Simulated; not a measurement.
SiH3O4 at 2 levels of theory: results, times and hardware

SiH3O4 (SMILES [O-][Si](O)(O)O) has 8 atoms, and is taken here with a charge of −1 and with spin multiplicity 3, which need not be its ground state. A run at the B3LYP/6-31G* level (85 basis functions) needed 3.1 min, on 1 thread of an Arm Neoverse V2.

Neighbour distances: Si–O 1.56 to 1.68 Å, O–H 0.96 Å. Single points, run with an electronic-structure code. Settings: unrestricted. Each run used 1 thread of an Arm Neoverse V2.

Method  Basis                  Energy (hartree)  Wall time
HF      3-21G (55 functions)   −586.86727        18 s
B3LYP   6-31G* (85 functions)  −592.15845        3.1 min

No ratio is drawn from the two times, since the runs differ in settings. The highest filled level lies above zero in at least one run, where the extra charge is then held only by the finite basis.

The B3LYP/6-31G* run was launched with:
    dft run input.yaml --threads 1 --pin off --max-ram 2610MiB --events-out events.jsonl --progress --plain --runs-dir runs

Times are wall-clock times, each measured once on a host shared with other jobs, which makes it rough. The times of the program are those of a development build of December 2026. Unless noted, its times include a search for a lower state from other starts. The results hold for the settings shown, and need not be converged.
